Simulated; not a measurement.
# Ga2H2Br2F2: results and run times by method

Ga2H2Br2F2 (SMILES [F][GaH-]1[F+][GaH-]([Br])[Br+]1) has 8 atoms, and is taken here as neutral and with spin multiplicity 1. A run at the PBE0-D4/def2-TZVP level (266 basis functions) finished in 18 s, on 2 threads of an Arm Neoverse V1.

Neighbour distances: Ga–Br 2.26 to 2.59 Å, Ga–F 1.73 to 2.06 Å, Ga–H 1.50 to 1.52 Å. Single points, run with an electronic-structure code. Each run used 2 threads of an Arm Neoverse V1.

| Method | Basis | Energy (hartree) | HOMO–LUMO gap (eV) | Wall time | Notes |
| --- | --- | --- | --- | --- | --- |
| r²SCAN-D4 | def2-SVP (166 functions) | −9197.75740 | 5.80 | 6.9 s | no search from other starts |
| HF | STO-3G (84 functions) | −9088.54593 | – | 1.8 s |  |

No cost ratio is given, since the runs differ in settings.

Another geometry was used too. Neighbour distances: Ga–Br 2.28 to 2.51 Å, Ga–F 1.75 to 1.93 Å, Ga–H 1.54 Å. Single point, run with an electronic-structure code. Settings: def2-TZVP (266 functions). PBE0-D4 took 18 s on 2 threads of an Arm Neoverse V1. Result: energy −9197.95275 hartree.

The PBE0-D4/def2-TZVP run was launched with `dft run input.yaml --threads 2 --pin off --max-ram 6090MiB --events-out events.jsonl --progress --plain --runs-dir runs`.

Each time is the wall time of a single run on a shared host, where other jobs can slow it. The times of the program are those of a development build of December 2026. Unless noted, its times include a search for a lower state from other starts. Results belong to these settings; their convergence is not shown here.
